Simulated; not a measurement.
# The cost of calculations on C3H6ClLi

C3H6ClLi has 11 atoms, and is taken here as neutral and with spin multiplicity 1. A run at the r²SCAN-D4/def2-SVP level (99 basis functions) took 2.5 s, on 1 thread of an Arm Neoverse V2. Every run below took under ten seconds.

Neighbour distances: Li–Cl 1.99 Å, C–C 1.20 Å, Li–C 2.39 to 2.41 Å, C–H 1.05 to 1.09 Å. No bond of normal length joins C2H2ClLi and CH4, which come within 2.62 Å. Single points, run with an electronic-structure code. Each run used 1 thread of an Arm Neoverse V2.

| Method | Basis | Energy (hartree) | Wall time | Notes |
| --- | --- | --- | --- | --- |
| r²SCAN-D4 | def2-SVP (99 functions) | −585.29593 | 2.5 s | no search from other starts |
| HF | STO-3G (35 functions) | −577.61483 | 0.28 s |  |

No ratio is drawn from the two times, since the runs differ in settings.

The r²SCAN-D4/def2-SVP run was launched with `dft run input.yaml --threads 1 --pin off --max-ram 2610MiB --events-out events.jsonl --progress --plain --runs-dir runs`.

Times are wall-clock times, each measured once on a shared host, where other jobs can slow it. The program was a development build of December 2026, and later builds may differ in speed. Unless noted, its times include a search for a lower state from other starts. Results belong to these settings; their convergence is not shown here.
